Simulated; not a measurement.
Timings for CH4INOSi: LDA, CCSD(T) and more

CH4INOSi (SMILES N[Si]1(I)CO1) has 9 atoms, and is taken here as neutral and with spin multiplicity 1. A run at the CCSD(T)/def2-TZVPP level (241 basis functions) finished in 2.5 min, on 4 threads of an Intel Xeon Platinum 8488C (Sapphire Rapids).

Neighbour distances include: Si–I 2.42 Å, Si–O 1.64 Å, Si–N 1.68 Å, Si–C 1.80 Å. Single points, run with an electronic-structure code. Settings: core potential. Each one ran with 4 threads of an Intel Xeon Platinum 8488C (Sapphire Rapids).

Method      Basis                       Energy (hartree)  Correlation energy (hartree)  HOMO–LUMO gap (eV)  Dipole (D)  Wall time  Notes
LDA         def2-TZVPP (241 functions)  −754.92269        –                             4.58                –           1.3 s
BLYP-D4     def2-TZVPP (241 functions)  −757.75220        –                             4.60                –           1.6 s
B97M-V      def2-TZVPP (241 functions)  −757.72082        –                             5.31                –           5.5 s
r²SCAN-D4   def2-TZVPP (241 functions)  −757.84562        –                             5.24                2.63        3.5 s      also forces
HSE06-D4    def2-TZVPP (241 functions)  −757.53297        –                             6.06                –           3.3 s
PBE0-D4     def2-TZVPP (241 functions)  −757.54965        –                             6.83                –           3.0 s
r²SCANh-D4  def2-TZVPP (241 functions)  −757.82384        –                             6.03                –           4.1 s
B2PLYP      def2-TZVPP (241 functions)  −757.42791        –                             –                   –           6.0 s      12 frozen orbitals
MP2         def2-QZVPP (443 functions)  −756.71894        −1.45032                      –                   –           18 s       12 frozen orbitals
RPA@PBE     def2-TZVPP (241 functions)  −756.95445        −1.76420                      –                   –           7.5 s      12 frozen orbitals
CCSD(T)     def2-TZVPP (241 functions)  −756.50496        −1.25526                      –                   –           2.5 min    12 frozen orbitals

On like hardware and at like settings, B2PLYP/def2-TZVPP took about 4.6 times as long as LDA/def2-TZVPP, RPA@PBE/def2-TZVPP about 5.7 times and CCSD(T)/def2-TZVPP about 120 times. No ratio to LDA/def2-TZVPP is drawn for r²SCAN-D4/def2-TZVPP or MP2/def2-QZVPP, since the runs differ in settings.

The CCSD(T)/def2-TZVPP run was launched with:
    dft run in.yaml --threads 4 --pin off --events-out ev --progress --plain --max-ram 10444MiB

Times are wall-clock times, each measured once on a host shared with other jobs, which makes it rough. The program was a development build of December 2026, and later builds may differ in speed. Unless noted, its times include a search for a lower state from other starts. Results belong to these settings; their convergence is not shown here.
